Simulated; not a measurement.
# Cu2CdSnS4: results and run times by method

The system is a crystal of composition Cu2CdSnS4. A run at the r²SCAN level (8 atoms, 6×6×6 k mesh) finished in 51 s, on 2 threads of an Arm Neoverse V1.

Cell: 8 atoms, space group I-4, edges of 6.800 Å, angles of 132.1°, 132.1° and 70°, 21.19 Å³ per atom. Single points with forces, stress and bands on a path, computed with an electronic-structure code. Settings: a 6×6×6 k mesh; no spin polarisation. Hardware for each run: 2 threads of an Arm Neoverse V1.
- PBE (plane waves to 420 eV with PAW): 23 s; no gap, pressure 2.1 GPa, largest force 0.184 eV/Å
- r²SCAN (plane waves to 500 eV with PAW): 51 s; gap 0.27 eV, pressure 0.0 GPa, largest force 0.001 eV/Å

No cost ratio is given, since the runs differ in settings.

Starting cell: 8 atoms, space group I-4, edges of 6.742 Å, angles of 132.1°, 132.1° and 70.1°, 20.69 Å³ per atom. Relaxation of cell and atoms, computed with an electronic-structure code. Settings: plane waves to 500 eV with PAW; a 6×6×6 k mesh; no spin polarisation. r²SCAN+rVV10 took 1.9 min on 4 threads of an Arm Neoverse V2. Result: relaxed volume 20.90 Å³/atom, gap 0.27 eV.

The r²SCAN run was launched with `dft run input.yaml --threads 2 --pin off --max-ram 3686MiB --backend cpu --events-out ev --progress --plain --runs-dir out`.

Each time is the wall time of a single run on a host shared with other jobs, which makes it rough. The program was a development build of December 2026, and later builds may differ in speed. Gaps are read on the k mesh, which can miss the band edges. Results belong to these settings; their convergence is not shown here.
